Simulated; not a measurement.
# C3H9MoO4 at 3 levels of theory: results, times and hardware

C3H9MoO4 has 17 atoms, and is taken here with a charge of +1 and with spin multiplicity 1. A run at the HSE06-D4/def2-TZVP level (311 basis functions) finished in 8.5 s, on 4 threads of an Arm Neoverse V1, building on an earlier run. Every run below took under ten seconds.

Neighbour distances: Mo–O 1.70 to 1.90 Å, C–O 1.41 Å, C–H 1.11 to 1.12 Å. Single points, run with an electronic-structure code. Settings: def2-TZVP (311 functions); no search from other starts; core potential. Hardware for each run: 4 threads of an Arm Neoverse V1.

| Method | Energy (hartree) | HOMO–LUMO gap (eV) | Wall time | Notes |
| --- | --- | --- | --- | --- |
| PBE-D4 | −488.45863 | 2.28 | 4.6 s | started from an earlier run |
| HSE06-D4 | −488.35166 | 3.51 | 8.5 s | started from an earlier run |
| PBE0-D4 | −488.37218 | 4.28 | 8.5 s |  |

No ratio to PBE-D4 is drawn for HSE06-D4 or PBE0-D4, because of different settings or a start from an earlier run.

The HSE06-D4 run was launched with `dft run in.yaml --threads 4 --pin off --events-out ev --progress --plain --max-ram 6963MiB`.

Times are wall-clock times, each measured once on a shared host, where other jobs can slow it. The program was a development build of December 2026, and later builds may differ in speed. The results hold for the settings shown, and need not be converged.
